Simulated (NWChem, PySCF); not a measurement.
# C2H4NO at 5 levels of theory: results, times and hardware

C2H4NO (SMILES [N]=CCO) has 8 atoms, and is taken here as neutral and with spin multiplicity 2. A run at the CCSD(T)/cc-pV(D+d)Z level (76 basis functions) finished in PySCF, on 1 thread of an Arm Neoverse V2.

Neighbour distances include: C–O 1.39 Å, C–N 1.21 Å, C–C 1.54 Å, O–H 0.96 Å. Single points with forces, run with NWChem 7.3.0. Settings: unrestricted. Hardware for each run: 1 thread of an AMD EPYC 9R14 (Zen 4).
- HF (3-21G, 44 functions): 2.8 s; energy −206.15256 hartree, dipole 1.27 D
- B3LYP (6-31G*, 68 functions; Cartesian functions): 39 s; energy −208.50477 hartree, dipole 1.74 D
- MP2 (def2-SVP, 76 functions; 4 frozen orbitals): 26 s; energy −207.72801 hartree, correlation energy −0.56914 hartree

No ratio to HF/3-21G is drawn for B3LYP/6-31G* or MP2/def2-SVP, since the runs differ in settings. ⟨S²⟩ of the unrestricted determinant reaches 0.92, against 0.75 for a pure spin state.

The geometry is the same as above. Single points, run with PySCF 2.14.0. Each one ran with 1 thread of an Arm Neoverse V2.
- XLYP-D3(BJ) (STO-6G, 24 functions; unrestricted; sfX2C): energy −207.93806 hartree, dipole 1.90 D
- CCSD(T) (cc-pV(D+d)Z, 76 functions; 4 frozen orbitals; restricted open-shell): energy −207.97284 hartree, correlation energy −0.64449 hartree

The CCSD(T)/cc-pV(D+d)Z run was launched with `OMP_NUM_THREADS=1 python calc.py`.

Times are wall-clock times, each measured once on a shared host, where other jobs can slow it. Results belong to these settings; their convergence is not shown here.
